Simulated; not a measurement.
# C4H3O2 at 2 levels of theory: results, times and hardware

C4H3O2 (SMILES O=C([O-])C1=CC1) has 9 atoms, and is taken here with a charge of −1 and with spin multiplicity 1. A run at the r²SCAN-D4/def2-SVPD level (150 basis functions) finished in 0.93 s, on 4 threads of an Intel Xeon Platinum 8375C (Ice Lake). Every run below took under ten seconds.

Neighbour distances: C–O 1.24 Å, C–C 1.30 to 1.53 Å, C–H 1.07 to 1.09 Å. Single points, computed with an electronic-structure code. Each run used 4 threads of an Intel Xeon Platinum 8375C (Ice Lake).

| Method | Basis | Energy (hartree) | Wall time | Notes |
| --- | --- | --- | --- | --- |
| r²SCAN-D4 | def2-SVPD (150 functions) | −304.27640 | 0.93 s | no search from other starts |
| HF | STO-3G (33 functions) | −298.74722 | 0.10 s |  |

No cost ratio is given, since the runs differ in settings.

The r²SCAN-D4/def2-SVPD run was launched with `dft run input.yaml --threads 4 --pin off --max-ram 7830MiB --events-out events.jsonl --progress --plain --runs-dir runs`.

Each time is the wall time of a single run on a host shared with other jobs, which makes it rough. The times of the program are those of a development build of December 2026. Unless noted, its times include a search for a lower state from other starts. The results hold for the settings shown, and need not be converged.
